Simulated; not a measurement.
# How long does r²SCAN take for C5H3FO3?

C5H3FO3 (SMILES O=CC1(F)C=CC(=O)O1) has 12 atoms, and is taken here as neutral and with spin multiplicity 1. A run at the r²SCAN-D4/def2-SVP level (141 basis functions) took 1.7 s, on 4 threads of an Arm Neoverse V2. Every run below took under ten seconds.

Neighbour distances: C–F 1.37 Å, C–O 1.19 to 1.40 Å, C–C 1.33 to 1.55 Å, C–H 1.07 to 1.10 Å. Single points, run with an electronic-structure code. Hardware for each run: 4 threads of an Arm Neoverse V2.
- r²SCAN-D4 (def2-SVP, 141 functions; no search from other starts): 1.7 s; energy −517.17137 hartree
- HF (STO-3G, 48 functions): 0.20 s; energy −508.27464 hartree

No cost ratio is given, since the runs differ in settings.

The r²SCAN-D4/def2-SVP run was launched with `dft run input.yaml --threads 4 --pin off --max-ram 7830MiB --events-out events.jsonl --progress --plain --runs-dir runs`.

Times are wall-clock times, each measured once on a shared host, where other jobs can slow it. The times of the program are those of a development build of December 2026. Unless noted, its times include a search for a lower state from other starts. The results hold for the settings shown, and need not be converged.
